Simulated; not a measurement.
# What r²SCAN and PBE0 cost for CHGaSi2

CHGaSi2 (SMILES C1=[Si]2[Ga+][Si-]12) has 5 atoms, and is taken here as neutral and with spin multiplicity 3, which need not be its ground state. A run at the PBE0/def2-TZVPD level (186 basis functions) needed 9.0 s, on 2 threads of an Intel Xeon 6975P-C (Granite Rapids). Every run below took under ten seconds.

Neighbour distances: Ga–Si 2.73 Å, Si–Si 2.47 Å, Si–C 1.79 Å, C–H 1.09 Å. Single point, run with an electronic-structure code. Settings: def2-TZVPD (186 functions); unrestricted. PBE0 took 9.0 s on 2 threads of an Intel Xeon 6975P-C (Granite Rapids). Result: energy −2541.92318 hartree.

Another geometry was used too. Neighbour distances: Ga–Si 2.71 Å, Si–Si 2.59 Å, Si–C 1.82 Å, C–H 1.08 Å. Single point, run with an electronic-structure code. Settings: def2-SVP (87 functions); unrestricted; no search from other starts. r²SCAN-D4 took 1.6 s on 2 threads of an Intel Xeon 6975P-C (Granite Rapids). Result: energy −2541.89471 hartree.

The PBE0/def2-TZVPD run was launched with `dft run input.yaml --threads 2 --pin off --max-ram 4350MiB --events-out events.jsonl --progress --plain --runs-dir runs`.

Each time is the wall time of a single run on a shared host, where other jobs can slow it. The times of the program are those of a development build of December 2026. Unless noted, its times include a search for a lower state from other starts. Results belong to these settings; their convergence is not shown here.
